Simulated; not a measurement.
GaSiPH3: results and run times by method

GaSiPH3 (SMILES P[Si][GaH]) has 6 atoms, and is taken here as neutral and with spin multiplicity 2. A run at the r²SCAN-D4/def2-SVP level (83 basis functions) needed 9.9 s, on 1 thread of an AMD EPYC (Zen 3). Every run below took under a minute.

Neighbour distances: Ga–Si 2.49 Å, Si–P 2.30 Å, Ga–H 1.81 Å, P–H 1.38 to 1.39 Å. Single points, run with an electronic-structure code. Settings: unrestricted. Each run used 1 thread of an AMD EPYC (Zen 3).

Method     Basis                    Energy (hartree)  Wall time  Notes
r²SCAN-D4  def2-SVP (83 functions)  −2556.91823       9.9 s      no search from other starts
HF         STO-3G (39 functions)    −2525.14369       24 s

No cost ratio is given, since the runs differ in settings. ⟨S²⟩ of the unrestricted determinant reaches 1.86, against 0.75 for a pure spin state.

The r²SCAN-D4/def2-SVP run was launched with:
    dft run input.yaml --threads 1 --pin off --max-ram 2610MiB --events-out events.jsonl --progress --plain --runs-dir runs

Each time is the wall time of a single run on a host shared with other jobs, which makes it rough. The program was a development build of December 2026, and later builds may differ in speed. Unless noted, its times include a search for a lower state from other starts. The results hold for the settings shown, and need not be converged.
